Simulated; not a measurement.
# What r²SCAN and CCSD(T) cost for CH4FN2

CH4FN2 (SMILES N[C-](N)F) has 8 atoms, and is taken here with a charge of −1 and with spin multiplicity 1. A run at the CCSD(T)/def2-SVPD level (115 basis functions) finished in 12 s, on 2 threads of an Arm Neoverse V1. Every run below took under a minute.

Neighbour distances: C–F 1.62 Å, C–N 1.43 to 1.44 Å, N–H 1.02 to 1.06 Å. Single points, computed with an electronic-structure code. Each run used 2 threads of an Arm Neoverse V1.

| Method | Basis | Energy (hartree) | Correlation energy (hartree) | HOMO–LUMO gap (eV) | Wall time | Notes |
| --- | --- | --- | --- | --- | --- | --- |
| PBE0 | def2-TZVPD (187 functions) | −249.64619 | – | 4.03 | 3.3 s | also forces |
| MP2 | def2-TZVPPD (219 functions) | −249.42371 | −0.87742 | – | 3.6 s | 4 frozen orbitals |
| CCSD(T) | def2-SVPD (115 functions) | −249.04053 | −0.77736 | – | 12 s | 4 frozen orbitals |

No ratio to PBE0/def2-TZVPD is drawn for MP2/def2-TZVPPD or CCSD(T)/def2-SVPD, since the runs differ in settings. The highest filled level lies above zero in at least one run, where the extra charge is then held only by the finite basis.

Another geometry was used too. Neighbour distances: C–F 1.56 Å, C–N 1.46 Å, N–H 1.02 to 1.04 Å. Single point, run with an electronic-structure code. Settings: def2-SVPD (115 functions); no search from other starts. r²SCAN-D4 took 1.7 s on 2 threads of an Arm Neoverse V1. Result: energy −249.51292 hartree.

The CCSD(T)/def2-SVPD run was launched with `dft run input.yaml --threads 2 --pin off --max-ram 4350MiB --events-out events.jsonl --progress --plain --runs-dir runs`.

Each time is the wall time of a single run on a shared host, where other jobs can slow it. The program was a development build of December 2026, and later builds may differ in speed. Unless noted, its times include a search for a lower state from other starts. Results belong to these settings; their convergence is not shown here.
